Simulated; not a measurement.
# C2H2OSn at 3 levels of theory: results, times and hardware

C2H2OSn (SMILES [CH]1=[Sn]2[O][CH]12) has 6 atoms, and is taken here as neutral and with spin multiplicity 1. A run at the CCSD(T)/def2-TZVP level (155 basis functions) needed 37 s, on 2 threads of an Intel Xeon at 2.7 GHz. Every run below took under a minute.

Neighbour distances include: Sn–O 2.23 Å, Sn–C 2.17 to 2.58 Å, C–O 1.33 Å, C–C 1.36 Å. Single points, run with an electronic-structure code. Hardware for each run: 2 threads of an Intel Xeon at 2.7 GHz.
- r²SCAN-D4 (def2-SVP, 78 functions; no search from other starts; core potential): 1.5 s; energy −366.77253 hartree
- HF (STO-3G, 44 functions): 0.59 s; energy −6113.01837 hartree

No cost ratio is given, since the runs differ in settings.

Another geometry was used too. Neighbour distances include: Sn–O 2.29 Å, Sn–C 2.09 to 2.55 Å, C–O 1.30 Å, C–C 1.39 Å. Single point, computed with an electronic-structure code. Settings: def2-TZVP (155 functions); core potential. CCSD(T) (7 frozen orbitals) took 37 s on 2 threads of an Intel Xeon at 2.7 GHz. Result: energy −366.01491 hartree, correlation energy −0.88377 hartree.

The CCSD(T)/def2-TZVP run was launched with `dft run input.yaml --threads 2 --pin off --max-ram 4350MiB --events-out events.jsonl --progress --plain --runs-dir runs`.

Times are wall-clock times, each measured once on a shared host, where other jobs can slow it. The times of the program are those of a development build of December 2026. Unless noted, its times include a search for a lower state from other starts. Results belong to these settings; their convergence is not shown here.
